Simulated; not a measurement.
# C2H3AlO: results and run times by method

C2H3AlO has 7 atoms, and is taken here as neutral and with spin multiplicity 1. A run at the CCSD(T)/def2-TZVPP level (177 basis functions) took 29 s, on 2 threads of an Arm Neoverse V2. Every run below took under a minute.

Neighbour distances include: Al–O 1.97 Å, Al–C 1.77 Å, C–O 1.29 to 1.52 Å, Al–H 1.56 Å. Single points, run with an electronic-structure code. Settings: def2-TZVPP (177 functions). Hardware for each run: 2 threads of an Arm Neoverse V2.

| Method | Energy (hartree) | Correlation energy (hartree) | HOMO–LUMO gap (eV) | Wall time | Notes |
| --- | --- | --- | --- | --- | --- |
| PBE-D4 | −395.19757 | – | – | 1.4 s |  |
| r²SCAN-D4 | −395.39284 | – | – | 3.1 s |  |
| B3LYP-D4 | −395.53901 | – | – | 2.0 s |  |
| PBE0-D4 | −395.21102 | – | 4.50 | 1.9 s |  |
| ωB97M-V | −395.43205 | – | – | 6.5 s |  |
| CCSD(T) | −394.76336 | −0.67636 | – | 29 s | 8 frozen orbitals |

With matching settings and hardware, r²SCAN-D4 took about 2.1 times as long as PBE-D4, ωB97M-V about 4.5 times and CCSD(T) about 20 times.

The CCSD(T) run was launched with `dft run in.yaml --threads 2 --pin off --events-out ev --progress --plain --max-ram 4352MiB`.

Times are wall-clock times, each measured once on a host shared with other jobs, which makes it rough. The times of the program are those of a development build of December 2026. Unless noted, its times include a search for a lower state from other starts. Results belong to these settings; their convergence is not shown here.
